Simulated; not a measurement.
# CH3FN at 2 levels of theory: results, times and hardware

CH3FN (SMILES C#[NH+].F) has 6 atoms, and is taken here with a charge of +1 and with spin multiplicity 1. A run at the r²SCAN-D4/def2-SVP level (57 basis functions) finished in 0.99 s, on 1 thread of an Arm Neoverse V1. Every run below took under ten seconds.

Neighbour distances: C–N 1.13 Å, F–H 0.94 Å, N–H 1.01 Å, C–H 1.09 Å. No bond of normal length joins CH2N and HF, which come within 1.77 Å. Single points, run with an electronic-structure code. Each run used 1 thread of an Arm Neoverse V1.
- r²SCAN-D4 (def2-SVP, 57 functions; no search from other starts): 0.99 s; energy −193.91039 hartree
- HF (STO-3G, 18 functions): 0.62 s; energy −190.59155 hartree

No ratio is drawn from the two times, since the runs differ in settings.

The r²SCAN-D4/def2-SVP run was launched with `dft run input.yaml --threads 1 --pin off --max-ram 2610MiB --events-out events.jsonl --progress --plain --runs-dir runs`.

Times are wall-clock times, each measured once on a host shared with other jobs, which makes it rough. The program was a development build of December 2026, and later builds may differ in speed. Unless noted, its times include a search for a lower state from other starts. Results belong to these settings; their convergence is not shown here.
